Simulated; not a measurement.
How long does HSE06 take for Si8O15Cl?

The system is a supercell of composition Si8O15Cl with a charge of −1 per cell. A run at the HSE06 level (24 atoms, 1×1×1 shifted k mesh) took 10 s, on 8 threads of an Arm Neoverse V2, building on an earlier run. Every run below took under a minute.

Cell: 24 atoms, edges of 8.726, 8.726 and 7.186 Å, angles of 65.7°, 65.7° and 48.6°, 15.27 Å³ per atom. Single points with forces, computed with an electronic-structure code. Settings: a 1×1×1 shifted k mesh; no spin polarisation. Hardware for each run: 8 threads of an Arm Neoverse V2.

Method  Basis                         Gap (eV)  Largest force (eV/Å)  Wall time  Notes
LDA     PAW (an earlier set), 420 eV  3.02      0.517                 1.6 s
PBE     PAW (an earlier set), 550 eV  3.22      0.027                 2.8 s
r²SCAN  PAW (an earlier set), 500 eV  3.54      0.510                 3.4 s
HSE06   PAW (an earlier set), 420 eV  4.29      0.516                 10 s       started from an earlier run; also populations and analysis of states

No ratio to PBE is drawn for r²SCAN or HSE06, since the runs differ in settings. The gap is 1.27 eV wider with HSE06 than with LDA.

The HSE06 run was launched with:
    dft run input.yaml --threads 8 --pin off --max-ram 19783MiB --backend cpu --events-out ev --progress --plain --runs-dir out

Times are wall-clock times, each measured once on a shared host, where other jobs can slow it. The program was a development build of December 2026, and later builds may differ in speed. Gaps lie between the cell's highest filled and lowest empty level on the k mesh. The 1×1×1 mesh is coarse, and a denser one would cost more. The results hold for the settings shown, and need not be converged.
